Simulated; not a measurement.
# WH2OF6 at 2 levels of theory: results, times and hardware

WH2OF6 has 10 atoms, and is taken here as neutral and with spin multiplicity 1. A geometry optimisation at the PBE0-D4/def2-SVP level (140 basis functions) needed 31 s, on 4 threads of an Arm Neoverse V2. Every run below took under a minute.

Neighbour distances at the start: W–F 1.83 to 1.85 Å, O–H 0.96 to 0.98 Å. No bond of normal length joins WF6 and H2O, which come within 2.12 Å. Geometry optimisation, computed with an electronic-structure code. Settings: def2-SVP (140 functions); core potential. PBE0-D4 took 31 s on 4 threads of an Arm Neoverse V2. Result: energy −741.66428 hartree, dipole 2.17 D.

Neighbour distances at the start: W–F 1.85 to 1.87 Å, O–H 0.98 to 0.99 Å. No bond of normal length joins WF6 and H2O, which come within 2.12 Å. Geometry optimisation, run with an electronic-structure code. Settings: def2-SVP (140 functions); core potential. PBE-D4 took 12 s on 4 threads of an Intel Xeon Platinum 8488C (Sapphire Rapids). Result: energy −741.76472 hartree, dipole 1.72 D.

The PBE0-D4 run was launched with `dft run input.yaml --threads 4 --pin off --max-ram 5120MiB --backend cpu --events-out ev --progress --plain --runs-dir out`.

Each time is the wall time of a single run on a host shared with other jobs, which makes it rough. The program was a development build of December 2026, and later builds may differ in speed. Unless noted, its times include a search for a lower state from other starts. Results belong to these settings; their convergence is not shown here.
